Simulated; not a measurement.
# Timings for C3HFSe: r²SCAN, PBE0 and more

C3HFSe (SMILES C#CC(F)=[Se]) has 6 atoms, and is taken here as neutral and with spin multiplicity 3, which need not be its ground state. A run at the PBE0/def2-TZVPD level (217 basis functions) needed 56 s, on 1 thread of an Arm Neoverse V1. Every run below took under a minute.

Neighbour distances: C–Se 1.88 Å, C–F 1.35 Å, C–C 1.22 to 1.36 Å, C–H 1.05 Å. Single points, run with an electronic-structure code. Settings: unrestricted. Hardware for each run: 1 thread of an Arm Neoverse V1.

| Method | Basis | Energy (hartree) | Wall time | Notes |
| --- | --- | --- | --- | --- |
| r²SCAN-D4 | def2-SVP (93 functions) | −2615.58364 | 6.9 s | no search from other starts |
| HF | STO-3G (39 functions) | −2584.24900 | 1.4 s |  |

No ratio is drawn from the two times, since the runs differ in settings. ⟨S²⟩ of the unrestricted determinant reaches 2.37, against 2.00 for a pure spin state.

Another geometry was used too. Neighbour distances: C–Se 1.77 Å, C–F 1.34 Å, C–C 1.21 to 1.41 Å, C–H 1.07 Å. Single point, computed with an electronic-structure code. Settings: def2-TZVPD (217 functions); unrestricted. PBE0 took 56 s on 1 thread of an Arm Neoverse V1. Result: energy −2615.71684 hartree.

The PBE0/def2-TZVPD run was launched with `dft run input.yaml --threads 1 --pin off --max-ram 2610MiB --events-out events.jsonl --progress --plain --runs-dir runs`.

Times are wall-clock times, each measured once on a shared host, where other jobs can slow it. The program was a development build of December 2026, and later builds may differ in speed. Unless noted, its times include a search for a lower state from other starts. The results hold for the settings shown, and need not be converged.
